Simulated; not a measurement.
# The cost of calculations on LiBF4

LiBF4 has 6 atoms, and is taken here as neutral and with spin multiplicity 1. A run at the CCSD(T)/def2-TZVPPD level (219 basis functions) took 29 s, on 4 threads of an Arm Neoverse V2.

Neighbour distances: B–F 1.35 to 1.47 Å, Li–F 1.77 Å, Li–B 2.32 Å. Single points, run with an electronic-structure code. Each one ran with 4 threads of an Arm Neoverse V2.

| Method | Basis | Energy (hartree) | Correlation energy (hartree) | HOMO–LUMO gap (eV) | Wall time | Notes |
| --- | --- | --- | --- | --- | --- | --- |
| PBE-D4 | def2-TZVPPD (219 functions) | −431.80194 | – | – | 1.2 s |  |
| revPBE-D4 | def2-TZVPPD (219 functions) | −432.09170 | – | – | 1.2 s |  |
| B97M-V | def2-TZVPPD (219 functions) | −432.13512 | – | – | 4.4 s |  |
| r²SCAN-D4 | def2-TZVPPD (219 functions) | −432.06522 | – | – | 2.4 s |  |
| HF | STO-3G (30 functions) | −424.16310 | – | – | 0.10 s |  |
| HSE06-D4 | def2-TZVPPD (219 functions) | −431.79331 | – | – | 1.6 s |  |
| PBE0-D4 | def2-TZVPPD (219 functions) | −431.81180 | – | 9.11 | 1.6 s |  |
| ωB97M-V | def2-TZVPPD (219 functions) | −432.14093 | – | – | 4.9 s |  |
| B2PLYP | def2-TZVPPD (219 functions) | −432.01672 | – | – | 3.3 s | 5 frozen orbitals |
| MP2 | def2-QZVPPD (362 functions) | −431.66695 | −1.25338 | – | 7.0 s | 5 frozen orbitals |
| CCSD(T) | def2-TZVPPD (219 functions) | −431.58503 | −1.18983 | – | 29 s | 5 frozen orbitals |

At the same numerical settings on the same kind of machine, ωB97M-V/def2-TZVPPD took about 3.9 times as long as PBE-D4/def2-TZVPPD, B2PLYP/def2-TZVPPD about 2.6 times and CCSD(T)/def2-TZVPPD about 23 times. No ratio to PBE-D4/def2-TZVPPD is drawn for MP2/def2-QZVPPD, since the runs differ in settings.

The CCSD(T)/def2-TZVPPD run was launched with `dft run in.yaml --threads 4 --pin off --events-out ev --progress --plain --max-ram 9574MiB`.

Each time is the wall time of a single run on a shared host, where other jobs can slow it. The times of the program are those of a development build of December 2026. Unless noted, its times include a search for a lower state from other starts. Results belong to these settings; their convergence is not shown here.
